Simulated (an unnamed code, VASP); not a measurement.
# How long does r²SCAN take for GeSb2Te4?

The system is a crystal of composition GeSb2Te4. A relaxation of cell and atoms at the r²SCAN+rVV10 level (7 atoms, 4×6×4 k mesh) took 81 min in VASP, with 1 MPI rank on an AMD EPYC (Zen 5).

Starting cell: 7 atoms, space group P2/m, edges of 7.314, 4.250 and 7.241 Å, angles of 90°, 108.9° and 90°, 30.42 Å³ per atom. Relaxation of cell and atoms, computed with VASP 6.6.1. Settings: plane waves to 600 eV with PAW (Ge_d, Sb, Te); a 4×6×4 k mesh; no spin polarisation. r²SCAN+rVV10 took 81 min with 1 MPI rank on an AMD EPYC (Zen 5). Result: relaxed volume 31.17 Å³/atom, no gap.

The time of r²SCAN+rVV10 includes a first step with PBE, which took 2.5 min.

Starting cell: 7 atoms, space group P1, edges of 7.321, 4.209 and 7.240 Å, angles of 89.6°, 108.5° and 88.5°, 30.20 Å³ per atom. Relaxation of cell and atoms, computed with the unnamed code. Settings: plane waves to 420 eV with PAW; a 4×4×4 k mesh; no spin polarisation; PBEsol. Result: relaxed volume 31.20 Å³/atom, gap 0.11 eV.

Each step of the r²SCAN+rVV10 run was launched with `mpirun -np 1 vasp_std > vasp.out`.

Each time is the wall time of a single run on a host shared with other jobs, which makes it rough. Gaps are read on the k mesh, which can miss the band edges. The results hold for the settings shown, and need not be converged.
